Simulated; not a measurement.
# Timings for C3H7BZn: HF and r²SCAN

C3H7BZn has 12 atoms, and is taken here as neutral and with spin multiplicity 1. A run at the r²SCAN-D4/def2-SVP level (122 basis functions) took 2.4 s, on 2 threads of an Arm Neoverse V2. Every run below took under ten seconds.

Neighbour distances include: Zn–B 2.03 Å, C–C 1.51 to 1.53 Å, B–C 1.41 Å, C–H 1.09 to 1.11 Å. Single points, run with an electronic-structure code. Hardware for each run: 2 threads of an Arm Neoverse V2.
- r²SCAN-D4 (def2-SVP, 122 functions; no search from other starts): 2.4 s; energy −1922.23105 hartree
- HF (STO-3G, 45 functions): 0.74 s; energy −1897.85798 hartree

No cost ratio is given, since the runs differ in settings.

The r²SCAN-D4/def2-SVP run was launched with `dft run input.yaml --threads 2 --pin off --max-ram 4350MiB --events-out events.jsonl --progress --plain --runs-dir runs`.

Each time is the wall time of a single run on a shared host, where other jobs can slow it. The program was a development build of December 2026, and later builds may differ in speed. Unless noted, its times include a search for a lower state from other starts. Results belong to these settings; their convergence is not shown here.
